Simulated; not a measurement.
# Si2As: results and run times by method

The system is a crystal of composition Si2As. A run at the r²SCAN level (6 atoms, 12×12×4 k mesh) took 27 s, on 1 thread of an Intel Xeon Platinum 8375C (Ice Lake). Every run below took under ten minutes.

Cell: 6 atoms, space group P-3m1, edges of 3.751, 3.751 and 11.806 Å, angles of 90°, 90° and 120°, 23.98 Å³ per atom. Single points with forces and stress, computed with an electronic-structure code. Settings: a 12×12×4 k mesh; no spin polarisation. Each run used 1 thread of an Intel Xeon Platinum 8375C (Ice Lake).

| Method | Basis | Gap (eV) | Pressure (GPa) | Largest force (eV/Å) | Wall time | Notes |
| --- | --- | --- | --- | --- | --- | --- |
| PBE | PAW, 420 eV | 0.93 | 0.0 | 0.000 | 2.2 min | also bands on a path, DOS, Bader charges and populations |
| r²SCAN | PAW, 500 eV | 1.18 | −1.6 | 0.262 | 27 s |  |

No cost ratio is given, since the runs differ in settings.

Starting cell: 3 atoms, space group P-3m1, edges of 4.293, 4.293 and 3.079 Å, angles of 90°, 90° and 120°, 16.38 Å³ per atom. Relaxation of cell and atoms, run with an electronic-structure code. Settings: plane waves to 500 eV with PAW; a 12×12×16 k mesh; no spin polarisation. r²SCAN took 5.7 min on 1 thread of an Intel Xeon Platinum 8488C (Sapphire Rapids). Result: relaxed volume 17.22 Å³/atom, no gap.

The r²SCAN (single point) run was launched with `dft run input.yaml --threads 1 --pin off --max-ram 2560MiB --backend cpu --events-out ev --progress --plain --runs-dir out`.

Times are wall-clock times, each measured once on a host shared with other jobs, which makes it rough. The program was a development build of December 2026, and later builds may differ in speed. Gaps are read on the k mesh, which can miss the band edges. The results hold for the settings shown, and need not be converged.
